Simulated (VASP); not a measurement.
# Timings for Zn2O2F: PBE and r²SCAN

The system is a supercell of composition Zn2O2F. A run at the r²SCAN level (5 atoms, 8×8×4 shifted k mesh) took 30 min in VASP, with 1 MPI rank on an AMD EPYC (Zen 5).

Cell: 5 atoms, edges of 3.499, 3.621 and 5.517 Å, angles of 90.5°, 90.5° and 58.8°, 11.95 Å³ per atom. Single points with forces, stress and fields on a grid, computed with VASP 6.6.1.
- PBE (plane waves to 520 eV with PAW (F, O, Zn); 6×6×3 shifted mesh; no spin polarisation): 52 s with 1 MPI rank on an Intel Xeon 6975P-C (Granite Rapids); no gap, pressure −0.7 GPa, largest force 3.259 eV/Å
- r²SCAN (plane waves to 580 eV with PAW (F, O, Zn); 8×8×4 shifted mesh; spin-polarised; also populations): 30 min with 1 MPI rank on an AMD EPYC (Zen 5); gap 0.44 eV, pressure −6.2 GPa, largest force 2.855 eV/Å, net moment 1.00 μB

No ratio is drawn from the two times, since the runs differ in hardware and settings. The forces show that the atoms are well away from equilibrium. The time of r²SCAN includes a first step with PBE, which took 8.1 min. A busy host probably lengthened the run of PBE.

Each step of the r²SCAN run was launched with `mpirun -np 1 vasp_std > vasp.out`.

Times are wall-clock times, each measured once on a host shared with other jobs, which makes it rough. Gaps lie between the cell's highest filled and lowest empty level on the k mesh. Results belong to these settings; their convergence is not shown here.
